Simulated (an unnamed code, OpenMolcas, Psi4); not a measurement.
CH6BN at 14 levels of theory: results, times and hardware

CH6BN (SMILES CBN) has 9 atoms, and is taken here as neutral and with spin multiplicity 3, which need not be its ground state. A run at the CCSD(T)/cc-pVDZ level (72 basis functions) took 36 s in the unnamed code, on 1 thread of an Arm Neoverse V2.

Neighbour distances include: B–N 1.39 Å, B–C 1.57 Å, N–H 1.01 Å, C–H 1.09 to 1.10 Å. Single points, computed with the unnamed code. Settings: cc-pVDZ (72 functions); unrestricted. Each one ran with 1 thread of an Arm Neoverse V2.

Method    Energy (hartree)  Correlation energy (hartree)  Wall time  Notes
PBE       −120.95551        –                             13 s
SVWN5     −119.97931        –                             6.3 s
r²SCAN    −121.05559        –                             22 s
HF        −120.33259        –                             4.5 s
B3LYP     −121.13154        –                             14 s
PBE0      −120.97523        –                             19 s
ωB97M-V   −121.04101        –                             2.1 min
PBE-QIDH  −120.92432        –                             9.0 s      3 frozen orbitals
MP2       −120.70327        −0.37068                      7.2 s      3 frozen orbitals
RPA@PBE0  −120.91293        −0.60084                      28 s       3 frozen orbitals
CCSD(T)   −120.76214        −0.42955                      36 s       3 frozen orbitals

No ratio to PBE is drawn for the higher levels, because of different settings or searches for a lower state. MP2 gives 86 % of the correlation energy of CCSD(T).

The geometry is the same as above. Single points, computed with Psi4 1.11. Settings: cc-pVDZ (72 functions); unrestricted. Each run used 1 thread of an Intel Xeon at 2.5 GHz (Skylake/Cascade Lake).

Method      Energy (hartree)  Correlation energy (hartree)  Dipole (D)  Notes
SVWN5       −119.97927        –                             2.96        also forces
r²SCAN      −121.05559        –                             4.43        also forces
HF          −120.26968        –                             0.30
CAM-B3LYP   −121.02393        –                             0.78        also forces
DSD-PBEP86  −120.81304        –                             –           3 frozen orbitals; density fitting for correlation
MP2         −120.67167        −0.40198                      –           3 frozen orbitals
MP3         −120.70544        −0.43576                      –           3 frozen orbitals
CCSD(T)     −120.72650        −0.45682                      –           3 frozen orbitals

MP2 gives 88 % of the correlation energy of CCSD(T).

The geometry is the same as above. Single points, computed with OpenMolcas 26.06. Settings: cc-pVDZ (72 functions). Each run used 1 thread of an AMD EPYC 7R43 (Zen 3).

Method   Energy (hartree)  Dipole (D)  Notes
PBE      −120.95551        3.36        unrestricted
r²SCAN   −121.05444        1.90        unrestricted
HF       −120.33259        5.97        unrestricted
B3LYP    −121.13154        4.31        unrestricted
CCSD(T)  −120.76209        –           3 frozen orbitals; restricted open-shell

The CCSD(T) (unnamed code) run was launched with:
    dft run molecule.yaml --threads 1 --pin off --max-ram 3480MiB --events-out events.jsonl --progress --plain --runs-dir runs

Each time is the wall time of a single run on a shared host, where other jobs can slow it. The unnamed code was a development build of December 2026, and later builds may differ in speed. Unless noted, its times include a search for a lower state from other starts. The results hold for the settings shown, and need not be converged.
